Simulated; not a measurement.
# What r²SCAN and CCSD(T) cost for C4H8F2SSi

C4H8F2SSi (SMILES CSC1C[SiH](F)C1F) has 16 atoms, and is taken here as neutral and with spin multiplicity 1. A run at the CCSD(T)/def2-SVP level (160 basis functions) finished in 58 s, on 4 threads of an Arm Neoverse V1.

Neighbour distances include: Si–F 1.63 Å, C–S 1.81 to 1.83 Å, Si–C 1.89 to 1.91 Å, C–F 1.38 Å. Single points, run with an electronic-structure code. Each one ran with 4 threads of an Arm Neoverse V1.

| Method | Basis | Energy (hartree) | Correlation energy (hartree) | Wall time | Notes |
| --- | --- | --- | --- | --- | --- |
| MP2 | def2-TZVPP (382 functions) | −1043.14342 | −1.47160 | 14 s | 16 frozen orbitals |
| CCSD(T) | def2-SVP (160 functions) | −1042.25383 | −1.25479 | 58 s | 16 frozen orbitals |

No cost ratio is given, since the runs differ in settings.

Another geometry was used too. Neighbour distances include: Si–F 1.61 Å, C–S 1.81 to 1.83 Å, Si–C 1.91 to 1.92 Å, C–F 1.38 Å. Single point, run with an electronic-structure code. Settings: def2-SVP (160 functions); no search from other starts. r²SCAN-D4 took 2.8 s on 4 threads of an Arm Neoverse V1. Result: energy −1043.91981 hartree.

The CCSD(T)/def2-SVP run was launched with `dft run input.yaml --threads 4 --pin off --max-ram 7830MiB --events-out events.jsonl --progress --plain --runs-dir runs`.

Times are wall-clock times, each measured once on a shared host, where other jobs can slow it. The times of the program are those of a development build of December 2026. Unless noted, its times include a search for a lower state from other starts. The results hold for the settings shown, and need not be converged.
